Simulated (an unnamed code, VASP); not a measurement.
# Timings for MgNiF6: PBE and r²SCAN

The system is a crystal of composition MgNiF6. A run at the r²SCAN level (8 atoms, 6×6×6 k mesh) took 13 min in VASP, with 1 MPI rank on an AMD EPYC (Zen 5).

Starting cell: 8 atoms, space group R-3, edges of 5.165 Å, angles of 55.4°, 10.88 Å³ per atom. Relaxation of cell and atoms, computed with the unnamed code. Settings: plane waves to 420 eV with PAW; a 6×6×6 k mesh; no spin polarisation; PBE. Result: relaxed volume 11.74 Å³/atom, gap 1.34 eV.

Another cell: 8 atoms, space group R-3, edges of 4.965, 4.965 and 5.318 Å, angles of 117.8°, 117.8° and 60°, 11.95 Å³ per atom. Single point with forces, stress and fields on a grid, run with VASP 6.6.1. Settings: plane waves to 660 eV with PAW (F, Mg, Ni); a 6×6×6 k mesh; no spin polarisation. r²SCAN took 13 min with 1 MPI rank on an AMD EPYC (Zen 5). Result: gap 1.68 eV, pressure −10.6 GPa, largest force 0.885 eV/Å.

The forces show that the atoms are well away from equilibrium. The time of r²SCAN includes a first step with PBE, which took 3.5 min.

Each step of the r²SCAN run was launched with `mpirun -np 1 vasp_std > vasp.out`.

Times are wall-clock times, each measured once on a host shared with other jobs, which makes it rough. Gaps are read on the k mesh, which can miss the band edges. Results belong to these settings; their convergence is not shown here.
